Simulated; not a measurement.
# How long does HSE06 take for NbSi10O24?

The system is a supercell of composition NbSi10O24 with a charge of −3 per cell. A run at the HSE06 level (35 atoms, 1×1×1 shifted k mesh) took 24 s, on 8 threads of an Arm Neoverse V2, building on an earlier run. Every run below took under a minute.

Cell: 35 atoms, edges of 7.454, 7.454 and 10.042 Å, angles of 70.3°, 70.3° and 71.4°, 13.75 Å³ per atom. Single points with forces, run with an electronic-structure code. Settings: a 1×1×1 shifted k mesh; no spin polarisation. Hardware for each run: 8 threads of an Arm Neoverse V2.

| Method | Basis | Gap (eV) | Largest force (eV/Å) | Wall time | Notes |
| --- | --- | --- | --- | --- | --- |
| PBE | PAW (an earlier set), 550 eV | 2.80 | 0.019 | 4.0 s |  |
| r²SCAN | PAW (an earlier set), 500 eV | 3.18 | 0.618 | 5.7 s |  |
| HSE06 | PAW (an earlier set), 420 eV | 4.42 | 1.303 | 24 s | started from an earlier run; also populations and analysis of states |

No ratio to PBE is drawn for r²SCAN or HSE06, since the runs differ in settings.

The HSE06 run was launched with `dft run input.yaml --threads 8 --pin off --max-ram 19783MiB --backend cpu --events-out ev --progress --plain --runs-dir out`.

Times are wall-clock times, each measured once on a shared host, where other jobs can slow it. The times of the program are those of a development build of December 2026. Gaps lie between the cell's highest filled and lowest empty level on the k mesh. The 1×1×1 mesh is coarse, and a denser one would cost more. The results hold for the settings shown, and need not be converged.
